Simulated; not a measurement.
How long does r²SCAN take for CClLi2Si?

CClLi2Si (SMILES [Si]1[Li]2[Li]3<-[Cl][C]123) has 5 atoms, and is taken here as neutral and with spin multiplicity 2. A run at the r²SCAN-D4/def2-SVP level (68 basis functions) needed 4.8 s, on 1 thread of an Intel Xeon Platinum 8259CL (Cascade Lake). Every run below took under ten seconds.

Neighbour distances include: C–Cl 1.78 Å, Si–C 1.73 Å, Li–Cl 2.34 Å, Li–Si 2.76 Å. Single points, run with an electronic-structure code. Settings: unrestricted. Each one ran with 1 thread of an Intel Xeon Platinum 8259CL (Cascade Lake).

Method     Basis                    Energy (hartree)  Wall time  Notes
r²SCAN-D4  def2-SVP (68 functions)  −802.40033        4.8 s      no search from other starts
HF         STO-3G (33 functions)    −792.17850        3.6 s

No cost ratio is given, since the runs differ in settings. ⟨S²⟩ of the unrestricted determinant reaches 1.32, against 0.75 for a pure spin state.

The r²SCAN-D4/def2-SVP run was launched with:
    dft run input.yaml --threads 1 --pin off --max-ram 2610MiB --events-out events.jsonl --progress --plain --runs-dir runs

Each time is the wall time of a single run on a host shared with other jobs, which makes it rough. The times of the program are those of a development build of December 2026. Unless noted, its times include a search for a lower state from other starts. Results belong to these settings; their convergence is not shown here.
